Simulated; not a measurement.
# How long does r²SCAN take for PbC7?

The system is a crystal of composition PbC7. A relaxation of cell and atoms at the r²SCAN level (8 atoms, 4×4×4 k mesh) needed 57 s, on 2 threads of an Intel Xeon at 2.5 GHz (Skylake/Cascade Lake).

Starting cell: 8 atoms, space group P-43m, edges of 4.576 Å, angles of 90°, 11.98 Å³ per atom. Relaxation of cell and atoms, computed with an electronic-structure code. Settings: plane waves to 500 eV with PAW; a 4×4×4 k mesh; no spin polarisation. r²SCAN took 57 s on 2 threads of an Intel Xeon at 2.5 GHz (Skylake/Cascade Lake). Result: relaxed volume 8.44 Å³/atom, gap 0.53 eV.

Starting cell: 8 atoms, space group P-43m, edges of 4.047 Å, angles of 90°, 8.29 Å³ per atom. Relaxation of cell and atoms, computed with an electronic-structure code. Settings: plane waves to 420 eV with PAW; a 10×10×10 k mesh; no spin polarisation. PBEsol took 9.8 s on 2 threads of an Intel Xeon 6975P-C (Granite Rapids). Result: relaxed volume 8.29 Å³/atom, gap 0.38 eV.

The r²SCAN run was launched with `dft run input.yaml --threads 2 --pin off --max-ram 5120MiB --backend cpu --events-out ev --progress --plain --runs-dir out`.

Each time is the wall time of a single run on a shared host, where other jobs can slow it. The times of the program are those of a development build of December 2026. Gaps are read on the k mesh, which can miss the band edges. Results belong to these settings; their convergence is not shown here.
